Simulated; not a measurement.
# What PBE and CCSD(T) cost for SiH4F

SiH4F has 6 atoms, and is taken here with a charge of −1 and with spin multiplicity 1. A run at the CCSD(T)/def2-TZVPPD level (156 basis functions) finished in 10 s, on 2 threads of an Arm Neoverse V2.

Neighbour distances: Si–F 1.75 Å, Si–H 1.52 to 1.59 Å. Single points, computed with an electronic-structure code. Hardware for each run: 2 threads of an Arm Neoverse V2.

| Method | Basis | Energy (hartree) | Correlation energy (hartree) | HOMO–LUMO gap (eV) | Wall time | Notes |
| --- | --- | --- | --- | --- | --- | --- |
| BLYP-D4 | def2-TZVPPD (156 functions) | −391.83212 | – | – | 1.1 s |  |
| PBE-D4 | def2-TZVPPD (156 functions) | −391.59084 | – | – | 0.90 s |  |
| B97M-V | def2-TZVPPD (156 functions) | −391.73617 | – | – | 3.5 s |  |
| r²SCAN-D4 | def2-TZVPPD (156 functions) | −391.77213 | – | – | 1.7 s |  |
| HF | STO-3G (18 functions) | −385.71567 | – | – | 0.05 s |  |
| HSE06-D4 | def2-TZVPPD (156 functions) | −391.60878 | – | – | 1.4 s |  |
| PBE0-D4 | def2-TZVPPD (156 functions) | −391.62061 | – | 5.94 | 1.1 s |  |
| ωB97M-V | def2-TZVPPD (156 functions) | −391.78110 | – | – | 4.2 s |  |
| B2PLYP | def2-TZVPPD (156 functions) | −391.66454 | – | – | 1.9 s | 6 frozen orbitals |
| MP2 | def2-QZVPPD (274 functions) | −391.25449 | −0.46690 | – | 4.4 s | 6 frozen orbitals |
| CCSD(T) | def2-TZVPPD (156 functions) | −391.24580 | −0.47198 | – | 10 s | 6 frozen orbitals |

With matching settings and hardware, ωB97M-V/def2-TZVPPD took about 3.8 times as long as BLYP-D4/def2-TZVPPD, B2PLYP/def2-TZVPPD about 1.8 times and CCSD(T)/def2-TZVPPD about 9.1 times. No ratio to BLYP-D4/def2-TZVPPD is drawn for MP2/def2-QZVPPD, since the runs differ in settings.

The CCSD(T)/def2-TZVPPD run was launched with `dft run in.yaml --threads 2 --pin off --events-out ev --progress --plain --max-ram 5222MiB`.

Each time is the wall time of a single run on a host shared with other jobs, which makes it rough. The times of the program are those of a development build of December 2026. Unless noted, its times include a search for a lower state from other starts. The results hold for the settings shown, and need not be converged.
